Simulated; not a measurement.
# SiNH2BrCl: results and run times by method

SiNH2BrCl (SMILES N[Si](Cl)Br) has 6 atoms, and is taken here as neutral and with spin multiplicity 2. A run at the CCSD(T)/def2-TZVPP level (191 basis functions) finished in 3.2 min, on 4 threads of an Arm Neoverse V2.

Neighbour distances: Si–Br 2.23 Å, Si–Cl 2.06 Å, Si–N 1.70 Å, N–H 1.01 Å. Single points, run with an electronic-structure code. Settings: unrestricted. Each one ran with 4 threads of an Arm Neoverse V2.

| Method | Basis | Energy (hartree) | Correlation energy (hartree) | Dipole (D) | Wall time | Notes |
| --- | --- | --- | --- | --- | --- | --- |
| LDA | def2-TZVPP (191 functions) | −3373.29473 | – | – | 1.2 s |  |
| BLYP-D4 | def2-TZVPP (191 functions) | −3379.96214 | – | – | 2.3 s |  |
| B97M-V | def2-TZVPP (191 functions) | −3379.27835 | – | – | 10 s |  |
| r²SCAN-D4 | def2-TZVPP (191 functions) | −3379.85071 | – | 2.75 | 6.5 s | also forces |
| HSE06-D4 | def2-TZVPP (191 functions) | −3379.30692 | – | – | 4.3 s |  |
| PBE0-D4 | def2-TZVPP (191 functions) | −3379.31949 | – | – | 3.9 s |  |
| r²SCAN0-D4 | def2-TZVPP (191 functions) | −3379.83535 | – | – | 7.0 s |  |
| B2PLYP | def2-TZVPP (191 functions) | −3379.26921 | – | – | 5.5 s | 20 frozen orbitals |
| MP2 | def2-QZVPP (346 functions) | −3377.82272 | −1.13277 | – | 13 s | 20 frozen orbitals |
| RPA@PBE | def2-TZVPP (191 functions) | −3377.78355 | −1.22375 | – | 3.4 s | 20 frozen orbitals |
| CCSD(T) | def2-TZVPP (191 functions) | −3377.45014 | −0.83436 | – | 3.2 min | 20 frozen orbitals |

No ratio to LDA/def2-TZVPP is drawn for the higher levels, because of different settings or searches for a lower state.

The CCSD(T)/def2-TZVPP run was launched with `dft run in.yaml --threads 4 --pin off --events-out ev --progress --plain --max-ram 10444MiB`.

Times are wall-clock times, each measured once on a shared host, where other jobs can slow it. The program was a development build of December 2026, and later builds may differ in speed. Unless noted, its times include a search for a lower state from other starts. The results hold for the settings shown, and need not be converged.
